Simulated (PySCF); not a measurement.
# Timings for C7H15OPSi: ωB97X-D and PBE0

C7H15OPSi (SMILES CC#CP(=O)(C[SiH3])CCC) has 25 atoms, and is taken here as neutral and with spin multiplicity 1. An NMR calculation at the PBE0/pcSseg-1 level (259 basis functions) needed 2.3 min in PySCF, on 1 thread of an Intel Xeon Platinum 8259CL (Cascade Lake).

Neighbour distances include: P–O 1.50 Å, C–P 1.77 to 1.82 Å, Si–C 1.90 Å, C–C 1.22 to 1.52 Å. NMR calculations, run with PySCF 2.14.0 (with in-house routines). Settings: pcSseg-1 (259 functions); density fitting. Each run used 1 thread of an Intel Xeon Platinum 8259CL (Cascade Lake).
- PBE0 (continuum solvent, water): 2.3 min; mean C shielding 144.6 ppm, mean H shielding 29.22 ppm, HOMO–LUMO gap 7.65 eV
- ωB97X-D: 2.3 min; mean C shielding 144.8 ppm, mean H shielding 29.51 ppm, HOMO–LUMO gap 11.00 eV

No ratio is drawn from the two times, since the runs differ in settings.

Times are wall-clock times, each measured once on a shared host, where other jobs can slow it. The results hold for the settings shown, and need not be converged.
